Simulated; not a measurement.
GeSbH2OF: results and run times by method

GeSbH2OF (SMILES [F][Ge][O][SbH2]) has 6 atoms, and is taken here as neutral and with spin multiplicity 3, which need not be its ground state. A run at the PBE0/def2-TZVPD level (208 basis functions) finished in 73 s, on 1 thread of an Intel Xeon Platinum 8259CL (Cascade Lake).

Neighbour distances: Sb–O 2.07 Å, Ge–F 1.81 Å, Ge–O 1.79 Å, Sb–H 1.75 Å. Single point, computed with an electronic-structure code. Settings: def2-TZVPD (208 functions); unrestricted; core potential. PBE0 took 73 s on 1 thread of an Intel Xeon Platinum 8259CL (Cascade Lake). Result: energy −2493.10653 hartree.

Another geometry was used too. Neighbour distances: Sb–O 1.99 Å, Ge–F 1.86 Å, Ge–O 1.71 Å, Sb–H 1.70 to 1.71 Å. Single point, computed with an electronic-structure code. Settings: def2-SVP (96 functions); unrestricted; no search from other starts; core potential. r²SCAN-D4 took 5.7 s on 1 thread of an Intel Xeon Platinum 8259CL (Cascade Lake). Result: energy −2493.04561 hartree.

The PBE0/def2-TZVPD run was launched with:
    dft run input.yaml --threads 1 --pin off --max-ram 2610MiB --events-out events.jsonl --progress --plain --runs-dir runs

Each time is the wall time of a single run on a shared host, where other jobs can slow it. The times of the program are those of a development build of December 2026. Unless noted, its times include a search for a lower state from other starts. The results hold for the settings shown, and need not be converged.
